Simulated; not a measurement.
# Timings for CH4BMgN: PBE, CCSD(T) and more

CH4BMgN has 8 atoms, and is taken here as neutral and with spin multiplicity 1. A run at the CCSD(T)/def2-TZVPP level (181 basis functions) took 46 s, on 2 threads of an AMD EPYC 7B13 (Zen 3).

Neighbour distances include: Mg–N 1.93 Å, Mg–C 2.08 Å, Mg–B 2.31 Å, B–N 1.40 Å. Single points, run with an electronic-structure code. Settings: def2-TZVPP (181 functions). Each one ran with 2 threads of an AMD EPYC 7B13 (Zen 3).
- PBE-D4: 1.6 s; energy −319.97216 hartree
- r²SCAN-D4: 3.1 s; energy −320.15613 hartree
- B3LYP-D4: 2.5 s; energy −320.29159 hartree
- PBE0-D4: 2.3 s; energy −319.99970 hartree, HOMO–LUMO gap 3.73 eV
- ωB97M-V: 7.0 s; energy −320.18478 hartree
- CCSD(T) (4 frozen orbitals): 46 s; energy −319.72942 hartree, correlation energy −0.74758 hartree

At the same numerical settings on the same kind of machine, r²SCAN-D4 took about 2.0 times as long as PBE-D4, ωB97M-V about 4.5 times and CCSD(T) about 30 times.

The CCSD(T) run was launched with `dft run in.yaml --threads 2 --pin off --events-out ev --progress --plain --max-ram 4352MiB`.

Times are wall-clock times, each measured once on a host shared with other jobs, which makes it rough. The program was a development build of December 2026, and later builds may differ in speed. Unless noted, its times include a search for a lower state from other starts. Results belong to these settings; their convergence is not shown here.
